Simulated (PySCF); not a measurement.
C5H12AlN at 2 levels of theory: results, times and hardware

C5H12AlN (SMILES C#[C][AlH2-][N+](C)(C)C) has 19 atoms, and is taken here as neutral and with spin multiplicity 1. A TDDFT calculation at the PBE0/def2-SVPD level (240 basis functions) needed 71 s in PySCF, on 1 thread of an Arm Neoverse N1. Every run below took under five minutes.

Neighbour distances include: Al–N 2.06 Å, Al–C 1.97 Å, C–N 1.45 Å, C–C 1.21 Å. TDDFT calculation with polarisability, run with PySCF 2.14.0 (with in-house routines). Settings: def2-SVPD (240 functions); density fitting. PBE0 (6 singlets and 2 triplets) took 71 s on 1 thread of an Arm Neoverse N1. Result: lowest singlet excitation 5.85 eV, HOMO–LUMO gap 7.35 eV.

Another geometry was used too. Neighbour distances include: Al–N 2.06 Å, Al–C 1.95 Å, C–N 1.47 Å, C–C 1.22 Å. Single point, computed with PySCF 2.14.0 (with in-house routines). Settings: ma-def2-TZVP (323 functions); density fitting. ωB97X-D3(BJ) took 50 s on 1 thread of an Arm Neoverse V1. Result: energy −495.15532 hartree, HOMO–LUMO gap 10.35 eV, dipole 5.21 D.

Each time is the wall time of a single run on a host shared with other jobs, which makes it rough. The results hold for the settings shown, and need not be converged.
